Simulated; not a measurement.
Si2NH6 at 2 levels of theory: results, times and hardware

Si2NH6 (SMILES [SiH3][N-][SiH3]) has 9 atoms, and is taken here with a charge of −1 and with spin multiplicity 3, which need not be its ground state. A run at the PBE0/def2-TZVPD level (177 basis functions) needed 34 s, on 2 threads of an Intel Xeon Platinum 8259CL (Cascade Lake). Every run below took under a minute.

Neighbour distances: Si–N 1.66 Å, Si–H 1.52 to 1.53 Å. Single point, computed with an electronic-structure code. Settings: def2-TZVPD (177 functions); unrestricted. PBE0 took 34 s on 2 threads of an Intel Xeon Platinum 8259CL (Cascade Lake). Result: energy −636.97391 hartree.

Another geometry was used too. Neighbour distances: Si–N 1.67 Å, Si–H 1.49 to 1.50 Å. Single point, run with an electronic-structure code. Settings: def2-SVPD (116 functions); unrestricted; no search from other starts. r²SCAN-D4 took 5.7 s on 2 threads of an Intel Xeon Platinum 8259CL (Cascade Lake). Result: energy −636.93033 hartree.

The highest filled level lies above zero in at least one run, where the extra charge is then held only by the finite basis.

The PBE0/def2-TZVPD run was launched with:
    dft run input.yaml --threads 2 --pin off --max-ram 4350MiB --events-out events.jsonl --progress --plain --runs-dir runs

Times are wall-clock times, each measured once on a host shared with other jobs, which makes it rough. The times of the program are those of a development build of December 2026. Unless noted, its times include a search for a lower state from other starts. The results hold for the settings shown, and need not be converged.
